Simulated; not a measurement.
Timings for C2H5ClGe: BLYP, CCSD(T) and more

C2H5ClGe (SMILES C=[C](Cl)[GeH3]) has 9 atoms, and is taken here as neutral and with spin multiplicity 1. A run at the CCSD(T)/def2-TZVPP level (222 basis functions) needed 56 s, on 4 threads of an Intel Xeon at 2.6 GHz. Every run below took under a minute.

Neighbour distances include: Ge–C 1.95 Å, C–Cl 1.74 Å, C–C 1.32 Å, Ge–H 1.53 to 1.54 Å. Single points, computed with an electronic-structure code. Each one ran with 4 threads of an Intel Xeon at 2.6 GHz.

Method     Basis                       Energy (hartree)  Correlation energy (hartree)  HOMO–LUMO gap (eV)  Dipole (D)  Wall time  Notes
BLYP-D4    def2-TZVPP (222 functions)  −2616.45728       –                             4.87                –           1.4 s
revPBE-D4  def2-TZVPP (222 functions)  −2616.18561       –                             4.92                –           1.6 s
B97M-V     def2-TZVPP (222 functions)  −2615.92907       –                             5.40                –           5.5 s
r²SCAN-D4  def2-TZVPP (222 functions)  −2616.34382       –                             5.31                1.35        3.3 s      also forces
HSE06-D4   def2-TZVPP (222 functions)  −2615.91177       –                             6.24                –           2.8 s
PBE0-D4    def2-TZVPP (222 functions)  −2615.92433       –                             7.03                –           2.2 s
ωB97X-V    def2-TZVPP (222 functions)  −2616.14977       –                             11.56               –           5.5 s
B2PLYP     def2-TZVPP (222 functions)  −2615.85753       –                             –                   –           4.2 s      16 frozen orbitals
MP2        def2-QZVPP (423 functions)  −2614.65876       −1.08048                      –                   –           14 s       16 frozen orbitals
RPA@PBE    def2-TZVPP (222 functions)  −2614.73328       −1.27490                      –                   –           3.5 s      16 frozen orbitals
CCSD(T)    def2-TZVPP (222 functions)  −2614.37194       −0.85196                      –                   –           56 s       16 frozen orbitals

On like hardware and at like settings, B2PLYP/def2-TZVPP took about 2.9 times as long as BLYP-D4/def2-TZVPP, RPA@PBE/def2-TZVPP about 2.4 times and CCSD(T)/def2-TZVPP about 38 times. No ratio to BLYP-D4/def2-TZVPP is drawn for r²SCAN-D4/def2-TZVPP or MP2/def2-QZVPP, since the runs differ in settings.

The CCSD(T)/def2-TZVPP run was launched with:
    dft run in.yaml --threads 4 --pin off --events-out ev --progress --plain --max-ram 10444MiB

Times are wall-clock times, each measured once on a shared host, where other jobs can slow it. The times of the program are those of a development build of December 2026. Unless noted, its times include a search for a lower state from other starts. Results belong to these settings; their convergence is not shown here.
